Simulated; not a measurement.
# How long does r²SCAN take for C5H8ClNO?

C5H8ClNO (SMILES C=C(CCCl)NC=O) has 16 atoms, and is taken here as neutral and with spin multiplicity 1. A run at the r²SCAN-D4/def2-SVP level (156 basis functions) finished in 2.5 s, on 4 threads of an Arm Neoverse V1.

Neighbour distances include: C–Cl 1.78 Å, C–O 1.20 Å, C–N 1.36 to 1.40 Å, C–C 1.33 to 1.53 Å. Single points, computed with an electronic-structure code. Each run used 4 threads of an Arm Neoverse V1.
- r²SCAN-D4 (def2-SVP, 156 functions; no search from other starts): 2.5 s; energy −784.91921 hartree
- HF (STO-3G, 52 functions): 0.26 s; energy −773.78887 hartree

No cost ratio is given, since the runs differ in settings.

The r²SCAN-D4/def2-SVP run was launched with `dft run input.yaml --threads 4 --pin off --max-ram 7830MiB --events-out events.jsonl --progress --plain --runs-dir runs`.

Each time is the wall time of a single run on a host shared with other jobs, which makes it rough. The times of the program are those of a development build of December 2026. Unless noted, its times include a search for a lower state from other starts. The results hold for the settings shown, and need not be converged.
